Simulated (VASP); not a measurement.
# The cost of calculations on Li2MnN2

The system is a crystal of composition Li2MnN2. A run at the r²SCAN-D3(BJ)+U level (5 atoms, 7×7×3 k mesh) took 3.9 min in VASP, with 1 MPI rank on an Intel Xeon. Every run below took under ten minutes.

Cell: 5 atoms, space group P-3m1, edges of 3.026, 3.026 and 5.423 Å, angles of 90°, 90° and 120°, 8.60 Å³ per atom. Single points with forces, stress and populations, computed with VASP 6.6.1. Settings: plane waves to 750 eV with PAW (Li_sv, Mn_pv, N); spin-polarised.

| Method | k mesh | Gap (eV) | Pressure (GPa) | Largest force (eV/Å) | Net moment (μB) | Wall time | Hardware | Notes |
| --- | --- | --- | --- | --- | --- | --- | --- | --- |
| PBE+U | 10×10×5 | 0.19 | 10.1 | 0.831 | 3.00 | 2.6 min | 1 MPI rank, Intel Xeon | U = 7 eV on Mn; also fields on a grid |
| PBEsol | 12×12×8 | – | −5.9 | 0.275 | 3.12 | 5.9 min | 1 MPI rank, AMD EPYC (Zen 5) | total moment held |

No ratio is drawn from the two times, since the runs differ in hardware and settings.

Another cell: 5 atoms, space group P-3m1, edges of 3.018, 3.018 and 5.409 Å, angles of 90°, 90° and 120°, 8.53 Å³ per atom. Single point with forces, stress and populations, computed with VASP 6.6.1. Settings: plane waves to 830 eV with PAW (Li_sv, Mn_pv, N); a 7×7×3 k mesh; spin-polarised. r²SCAN-D3(BJ)+U (U = 4 eV on Mn) took 3.9 min with 1 MPI rank on an Intel Xeon. Result: gap 0.54 eV, pressure −0.3 GPa, largest force 0.070 eV/Å, net moment 3.00 μB.

The time of r²SCAN-D3(BJ)+U includes a first step with PBE, which took 54 s.

Each step of the r²SCAN-D3(BJ)+U run was launched with `mpirun -np 1 vasp_std > vasp.out`.

Times are wall-clock times, each measured once on a shared host, where other jobs can slow it. Gaps are read on the k mesh, which can miss the band edges. The results hold for the settings shown, and need not be converged.
